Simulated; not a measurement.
# What HF and r²SCAN cost for CH6AlCuN

CH6AlCuN (SMILES C[NH2+][Cu-][AlH+]) has 10 atoms, and is taken here with a charge of +1 and with spin multiplicity 1. A run at the r²SCAN-D4/def2-SVP level (107 basis functions) finished in 1.9 s, on 2 threads of an Intel Xeon Platinum 8259CL (Cascade Lake). Every run below took under ten seconds.

Neighbour distances include: Cu–Al 2.38 Å, Cu–N 2.05 Å, C–N 1.48 Å, Al–H 1.57 Å. Single points, computed with an electronic-structure code. Each run used 2 threads of an Intel Xeon Platinum 8259CL (Cascade Lake).

| Method | Basis | Energy (hartree) | HOMO–LUMO gap (eV) | Wall time | Notes |
| --- | --- | --- | --- | --- | --- |
| r²SCAN-D4 | def2-SVP (107 functions) | −1978.72271 | 3.13 | 1.9 s | no search from other starts |
| HF | STO-3G (43 functions) | −1953.80816 | – | 3.6 s |  |

No ratio is drawn from the two times, since the runs differ in settings.

The r²SCAN-D4/def2-SVP run was launched with `dft run input.yaml --threads 2 --pin off --max-ram 4350MiB --events-out events.jsonl --progress --plain --runs-dir runs`.

Times are wall-clock times, each measured once on a shared host, where other jobs can slow it. The times of the program are those of a development build of December 2026. Unless noted, its times include a search for a lower state from other starts. Results belong to these settings; their convergence is not shown here.
